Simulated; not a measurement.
C5H2N2O2: results and run times by method

C5H2N2O2 (SMILES N#Cc1ncoc1C=O) has 11 atoms, and is taken here as neutral and with spin multiplicity 1. A run at the CCSD(T)/def2-SVP level (136 basis functions) needed 99 s, on 2 threads of an Intel Xeon at 2.5 GHz (Skylake/Cascade Lake). Every run below took under five minutes.

Neighbour distances: C–O 1.22 to 1.37 Å, C–N 1.17 to 1.39 Å, C–C 1.40 to 1.47 Å, C–H 1.10 to 1.13 Å. Single points, run with an electronic-structure code. Hardware for each run: 2 threads of an Intel Xeon at 2.5 GHz (Skylake/Cascade Lake).

Method   Basis                       Energy (hartree)  Correlation energy (hartree)  Wall time  Notes
MP2      def2-TZVPP (307 functions)  −450.84972        −1.60513                      46 s       9 frozen orbitals
CCSD(T)  def2-SVP (136 functions)    −450.10572        −1.38552                      99 s       9 frozen orbitals

No cost ratio is given, since the runs differ in settings.

Another geometry was used too. Neighbour distances: C–O 1.20 to 1.35 Å, C–N 1.14 to 1.36 Å, C–C 1.39 to 1.46 Å, C–H 1.07 to 1.11 Å. Single point, computed with an electronic-structure code. Settings: def2-SVP (136 functions); no search from other starts. r²SCAN-D4 took 8.8 s on 2 threads of an Intel Xeon at 2.5 GHz (Skylake/Cascade Lake). Result: energy −451.05418 hartree, HOMO–LUMO gap 3.13 eV.

The CCSD(T)/def2-SVP run was launched with:
    dft run input.yaml --threads 2 --pin off --max-ram 5220MiB --events-out events.jsonl --progress --plain --runs-dir runs

Each time is the wall time of a single run on a shared host, where other jobs can slow it. The times of the program are those of a development build of December 2026. Unless noted, its times include a search for a lower state from other starts. Results belong to these settings; their convergence is not shown here.
